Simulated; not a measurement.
The cost of calculations on Be6S6

Be6S6 has 12 atoms, and is taken here as neutral and with spin multiplicity 1. A run at the CCSD(T)/def2-SVP level (162 basis functions) needed 70 s, on 4 threads of an Arm Neoverse V1, building on an earlier run.

Neighbour distances: Be–S 1.95 to 2.23 Å, Be–Be 2.37 Å. Single points, run with an electronic-structure code. Settings: no search from other starts. Each run used 4 threads of an Arm Neoverse V1.

Method        Basis                      Energy (hartree)  Correlation energy (hartree)  HOMO–LUMO gap (eV)  Wall time  Notes
PBE-D4        def2-TZVP (336 functions)  −2477.17485       –                             1.62                9.5 s      started from an earlier run
r²SCAN-D4     def2-TZVP (336 functions)  −2478.15699       –                             2.12                19 s       started from an earlier run
HF            6-31G (132 functions)      −2473.32722       –                             8.86                2.3 s
B3LYP-D4      6-31G (132 functions)      −2478.18414       –                             3.13                4.5 s
BHLYP-D4      def2-TZVP (336 functions)  −2478.34561       –                             5.25                21 s       started from an earlier run
CAM-B3LYP-D4  def2-TZVP (336 functions)  −2478.32760       –                             5.67                23 s       started from an earlier run
B2PLYP        def2-TZVP (336 functions)  −2477.51222       –                             –                   29 s       30 frozen orbitals; started from an earlier run
MP2           def2-TZVP (336 functions)  −2475.14798       −1.45168                      –                   17 s       30 frozen orbitals; started from an earlier run
RPA@PBE       def2-TZVP (336 functions)  −2476.01542       −2.42634                      –                   23 s       30 frozen orbitals; started from an earlier run
CCSD(T)       def2-SVP (162 functions)   −2473.80394       −1.04940                      –                   70 s       30 frozen orbitals; started from an earlier run

At the same numerical settings on the same kind of machine, B3LYP-D4/6-31G took about 2.0 times as long as HF/6-31G. No ratio to HF/6-31G is drawn for the other higher levels, since the runs differ in settings.

The CCSD(T)/def2-SVP run was launched with:
    dft run in.yaml --threads 4 --pin off --events-out ev --progress --plain --max-ram 4787MiB

Times are wall-clock times, each measured once on a host shared with other jobs, which makes it rough. The program was a development build of December 2026, and later builds may differ in speed. Results belong to these settings; their convergence is not shown here.
